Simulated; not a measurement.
TiCo3: results and run times by method

The system is a crystal of composition TiCo3. A relaxation of cell and atoms at the r²SCAN level (8 atoms, 12×12×10 k mesh) finished in 24 min, on 1 thread of an Arm Neoverse V1.

Starting cell: 8 atoms, space group P6_3/mmc, edges of 5.039, 5.039 and 4.239 Å, angles of 90°, 90° and 120°, 11.65 Å³ per atom. Relaxations of cell and atoms, run with an electronic-structure code. Further output: populations. Settings: spin-polarised.

Method  Basis        k mesh    Relaxed volume (Å³/atom)  Gap (eV)  Net moment (μB)  Wall time  Hardware                                               Notes
PBE     PAW, 420 eV  12×12×10  11.74                     none      5.57             18 min     1 thread, Intel Xeon Platinum 8488C (Sapphire Rapids)  also fields on a grid
PBEsol  PAW, 420 eV  12×12×8   11.24                     none      5.48             4.8 min    2 threads, Intel Xeon 6975P-C (Granite Rapids)         also fields on a grid
r²SCAN  PAW, 500 eV  12×12×10  11.63                     none      6.31             24 min     1 thread, Arm Neoverse V1

No ratio to PBE is drawn for r²SCAN, since the runs differ in hardware and settings.

The r²SCAN run was launched with:
    dft run input.yaml --threads 1 --pin off --max-ram 3072MiB --backend cpu --events-out ev --progress --plain --runs-dir out

Times are wall-clock times, each measured once on a shared host, where other jobs can slow it. The times of the program are those of a development build of December 2026. With spin, its times can include a search for a lower state. Some runs may not have reached the lowest state. The results hold for the settings shown, and need not be converged.
